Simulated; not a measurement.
# KPt3: results and run times by method

KPt3 has 4 atoms, and is taken here as neutral and with spin multiplicity 2. A run at the CCSD(T)/def2-SVP level (120 basis functions) needed 4.2 min, on 4 threads of an Arm Neoverse V2, building on an earlier run.

Neighbour distances: Pt–Pt 2.53 Å, K–Pt 3.17 Å. Single points, run with an electronic-structure code. Settings: unrestricted; no search from other starts; core potential; started from an earlier run. Each one ran with 4 threads of an Arm Neoverse V2.

| Method | Basis | Energy (hartree) | Correlation energy (hartree) | Wall time | Notes |
| --- | --- | --- | --- | --- | --- |
| PBE-D4 | def2-TZVP (153 functions) | −957.96453 | – | 6.0 s |  |
| r²SCAN-D4 | def2-TZVP (153 functions) | −958.14978 | – | 35 s |  |
| HSE06-D4 | def2-TZVP (153 functions) | −957.81508 | – | 8.5 s |  |
| PBE0-D4 | def2-TZVP (153 functions) | −957.82322 | – | 12 s |  |
| ωB97M-V | def2-TZVP (153 functions) | −957.69220 | – | 44 s |  |
| MP2 | def2-TZVP (153 functions) | −955.96131 | −1.54280 | 6.5 s | 5 frozen orbitals |
| RPA@PBE | def2-TZVP (153 functions) | −956.32564 | −2.00014 | 11 s | 5 frozen orbitals |
| CCSD(T) | def2-SVP (120 functions) | −955.45613 | −1.13885 | 4.2 min | 5 frozen orbitals |

No ratio to PBE-D4/def2-TZVP is drawn for the higher levels, because of different settings or a start from an earlier run. ⟨S²⟩ of the unrestricted determinant reaches 1.22, against 0.75 for a pure spin state. The T1 diagnostic reaches 0.047, so coupled cluster is less dependable here than usual.

The CCSD(T)/def2-SVP run was launched with `dft run in.yaml --threads 4 --pin off --events-out ev --progress --plain --max-ram 3916MiB`.

Times are wall-clock times, each measured once on a host shared with other jobs, which makes it rough. The program was a development build of December 2026, and later builds may differ in speed. Results belong to these settings; their convergence is not shown here.
